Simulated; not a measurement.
C6H5OP: results and run times by method

C6H5OP (SMILES O=Pc1ccccc1) has 13 atoms, and is taken here as neutral and with spin multiplicity 1. A geometry optimisation at the PBE0-D4/def2-TZVP level (284 basis functions) needed 33 s, on 4 threads of an Intel Xeon 6975P-C (Granite Rapids).

Neighbour distances at the start: P–O 1.52 Å, C–P 1.84 Å, C–C 1.40 to 1.41 Å, C–H 1.10 Å. Geometry optimisations, computed with an electronic-structure code. Each run used 4 threads of an Intel Xeon 6975P-C (Granite Rapids).

Method   Basis                      Energy (hartree)  Dipole (D)  Wall time
PBE-D4   def2-SVP (141 functions)   −647.37194        3.58        5.9 s
HF       6-31G* (134 functions)     −645.69722        4.09        11 s
PBE0-D4  def2-TZVP (284 functions)  −647.87525        4.08        33 s

No ratio to PBE-D4/def2-SVP is drawn for PBE0-D4/def2-TZVP, since the runs differ in settings.

The PBE0-D4/def2-TZVP run was launched with:
    dft run input.yaml --threads 4 --pin off --max-ram 10240MiB --backend cpu --events-out ev --progress --plain --runs-dir out

Times are wall-clock times, each measured once on a shared host, where other jobs can slow it. The program was a development build of December 2026, and later builds may differ in speed. Unless noted, its times include a search for a lower state from other starts. The results hold for the settings shown, and need not be converged.
